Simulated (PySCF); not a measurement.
# How long does PBE0 take for C5H3O4?

C5H3O4 (SMILES O=C([O-])c1ccc(O)o1) has 12 atoms, and is taken here with a charge of −1 and with spin multiplicity 1. An NMR calculation at the PBE0/pcSseg-1 level (168 basis functions) took 20 s in PySCF, on 1 thread of an Arm Neoverse V1. Every run below took under a minute.

Neighbour distances: C–O 1.22 to 1.36 Å, C–C 1.32 to 1.62 Å, O–H 0.95 Å, C–H 1.02 to 1.07 Å. TDDFT calculation with polarisability, run with PySCF 2.14.0 (with in-house routines). Settings: def2-SVPD (216 functions); density fitting. ωB97X-D (5 singlets and 2 triplets) took 41 s on 1 thread of an Arm Neoverse V1. Result: lowest singlet excitation 5.06 eV, HOMO–LUMO gap 8.88 eV.

The geometry is the same as above. NMR calculation with field gradients, run with PySCF 2.14.0 (with in-house routines). Settings: pcSseg-1 (168 functions); density fitting. PBE0 took 20 s on 1 thread of an Arm Neoverse V1. Result: mean C shielding 56.7 ppm, mean H shielding 27.26 ppm, HOMO–LUMO gap 5.96 eV.

Each time is the wall time of a single run on a shared host, where other jobs can slow it. The results hold for the settings shown, and need not be converged.
